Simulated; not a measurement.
# The cost of calculations on CH5GeNO2

CH5GeNO2 (SMILES [NH2][GeH]([OH])[CH]=O) has 10 atoms, and is taken here as neutral and with spin multiplicity 1. A run at the CCSD(T)/def2-TZVPP level (242 basis functions) took 3.9 min, on 4 threads of an Intel Xeon at 2.8 GHz.

Neighbour distances include: Ge–O 1.78 Å, Ge–N 1.82 Å, Ge–C 2.01 Å, C–O 1.20 Å. Single points, computed with an electronic-structure code. Each one ran with 4 threads of an Intel Xeon at 2.8 GHz.

| Method | Basis | Energy (hartree) | Correlation energy (hartree) | HOMO–LUMO gap (eV) | Dipole (D) | Wall time | Notes |
| --- | --- | --- | --- | --- | --- | --- | --- |
| LDA | def2-TZVPP (242 functions) | −2318.38823 | – | 2.68 | – | 2.9 s |  |
| BLYP-D4 | def2-TZVPP (242 functions) | −2323.45898 | – | 2.87 | – | 4.1 s |  |
| B97M-V | def2-TZVPP (242 functions) | −2322.99676 | – | 3.49 | – | 13 s |  |
| r²SCAN-D4 | def2-TZVPP (242 functions) | −2323.30732 | – | 3.27 | 1.73 | 9.0 s | also forces |
| BHLYP-D4 | def2-TZVPP (242 functions) | −2323.29629 | – | 8.00 | – | 7.5 s |  |
| HSE06-D4 | def2-TZVPP (242 functions) | −2322.90132 | – | 4.60 | – | 7.5 s |  |
| PBE0-D4 | def2-TZVPP (242 functions) | −2322.91270 | – | 5.39 | – | 6.5 s |  |
| B2PLYP | def2-TZVPP (242 functions) | −2322.90313 | – | – | – | 13 s | 13 frozen orbitals |
| MP2 | def2-QZVPP (467 functions) | −2321.92480 | −1.42225 | – | – | 24 s | 13 frozen orbitals |
| RPA@PBE | def2-TZVPP (242 functions) | −2322.06725 | −1.69544 | – | – | 6.5 s | 13 frozen orbitals |
| CCSD(T) | def2-TZVPP (242 functions) | −2321.60404 | −1.15513 | – | – | 3.9 min | 13 frozen orbitals |

At the same numerical settings on the same kind of machine, B2PLYP/def2-TZVPP took about 4.5 times as long as LDA/def2-TZVPP, RPA@PBE/def2-TZVPP about 2.2 times and CCSD(T)/def2-TZVPP about 80 times. No ratio to LDA/def2-TZVPP is drawn for r²SCAN-D4/def2-TZVPP or MP2/def2-QZVPP, since the runs differ in settings.

The CCSD(T)/def2-TZVPP run was launched with `dft run in.yaml --threads 4 --pin off --events-out ev --progress --plain --max-ram 10444MiB`.

Times are wall-clock times, each measured once on a host shared with other jobs, which makes it rough. The program was a development build of December 2026, and later builds may differ in speed. Unless noted, its times include a search for a lower state from other starts. Results belong to these settings; their convergence is not shown here.
